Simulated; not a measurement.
# What PBE and r²SCAN cost for GdZn

The system is a crystal of composition GdZn. A relaxation of cell and atoms at the r²SCAN level (2 atoms, 12×12×12 k mesh) finished in 89 s, on 2 threads of an Arm Neoverse V1. Every run below took under five minutes.

Starting cell: 2 atoms, space group Pm-3m, edges of 3.618 Å, angles of 90°, 23.68 Å³ per atom. Relaxations of cell and atoms, run with an electronic-structure code. Further output: populations. Settings: spin-polarised.

| Method | Basis | k mesh | Relaxed volume (Å³/atom) | Gap (eV) | Net moment (μB) | Wall time | Hardware | Notes |
| --- | --- | --- | --- | --- | --- | --- | --- | --- |
| PBE+U | PAW, 420 eV | 12×12×12 | 23.55 | none | 7.69 | 13 s | 4 threads, Arm Neoverse V2 | U = 6 eV on Gd; started from an earlier run; also fields on a grid |
| PBEsol | PAW, 420 eV | 16×16×16 | 22.09 | none | 7.48 | 2.1 min | 1 thread, Intel Xeon at 2.7 GHz | also fields on a grid |
| r²SCAN | PAW, 500 eV | 12×12×12 | 23.02 | none | 7.75 | 89 s | 2 threads, Arm Neoverse V1 |  |

No ratio to PBE+U is drawn for r²SCAN, since the runs differ in hardware and settings.

The r²SCAN run was launched with `dft run input.yaml --threads 2 --pin off --max-ram 5120MiB --backend cpu --events-out ev --progress --plain --runs-dir out`.

Each time is the wall time of a single run on a shared host, where other jobs can slow it. The times of the program are those of a development build of December 2026. With spin, its times can include a search for a lower state. Some runs may not have reached the lowest state. Results belong to these settings; their convergence is not shown here.
